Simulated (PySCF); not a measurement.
# The cost of calculations on C9H7F3O

C9H7F3O (SMILES FC(F)(F)C1Cc2ccccc2O1) has 20 atoms, and is taken here as neutral and with spin multiplicity 1. An NMR calculation at the PBE0/pcSseg-1 level (256 basis functions) needed 33 s in PySCF, on 2 threads of an AMD EPYC 9B14. Every run below took under a minute.

Neighbour distances: C–F 1.33 to 1.34 Å, C–O 1.36 to 1.42 Å, C–C 1.39 to 1.54 Å, C–H 1.09 to 1.10 Å. NMR calculations, run with PySCF 2.14.0 (with in-house routines). Settings: pcSseg-1 (256 functions); density fitting. Hardware for each run: 2 threads of an AMD EPYC 9B14.
- PBE0 (also field gradients): 33 s; mean C shielding 68.6 ppm, mean H shielding 25.56 ppm, HOMO–LUMO gap 6.07 eV
- WP04: 28 s; mean C shielding 55.1 ppm, mean H shielding 26.06 ppm, HOMO–LUMO gap 5.20 eV

No ratio is drawn from the two times, since the runs differ in settings.

Each time is the wall time of a single run on a host shared with other jobs, which makes it rough. The results hold for the settings shown, and need not be converged.
